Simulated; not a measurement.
Timings for CH3MgO: PBE, CCSD(T) and more

CH3MgO has 6 atoms, and is taken here with a charge of −1 and with spin multiplicity 1. A run at the CCSD(T)/def2-TZVPPD level (163 basis functions) finished in 44 s, on 2 threads of an Arm Neoverse V2. Every run below took under a minute.

Neighbour distances: Mg–O 1.87 Å, Mg–C 2.01 Å, O–H 0.96 Å, C–H 1.10 Å. Single points, run with an electronic-structure code. Settings: def2-TZVPPD (163 functions). Hardware for each run: 2 threads of an Arm Neoverse V2.

Method     Energy (hartree)  Correlation energy (hartree)  HOMO–LUMO gap (eV)  Wall time  Notes
PBE-D4     −315.00166        –                             –                   2.0 s
r²SCAN-D4  −315.16543        –                             –                   4.2 s
B3LYP-D4   −315.28942        –                             –                   2.5 s
PBE0-D4    −315.01459        –                             2.25                2.0 s
ωB97M-V    −315.19282        –                             –                   8.0 s
CCSD(T)    −314.78533        −0.70098                      –                   44 s       3 frozen orbitals

On like hardware and at like settings, r²SCAN-D4 took about 2.1 times as long as PBE-D4, ωB97M-V about 4.0 times and CCSD(T) about 22 times. The highest filled level lies above zero in at least one run, where the extra charge is then held only by the finite basis.

The CCSD(T) run was launched with:
    dft run in.yaml --threads 2 --pin off --events-out ev --progress --plain --max-ram 4352MiB

Times are wall-clock times, each measured once on a host shared with other jobs, which makes it rough. The program was a development build of December 2026, and later builds may differ in speed. Unless noted, its times include a search for a lower state from other starts. The results hold for the settings shown, and need not be converged.
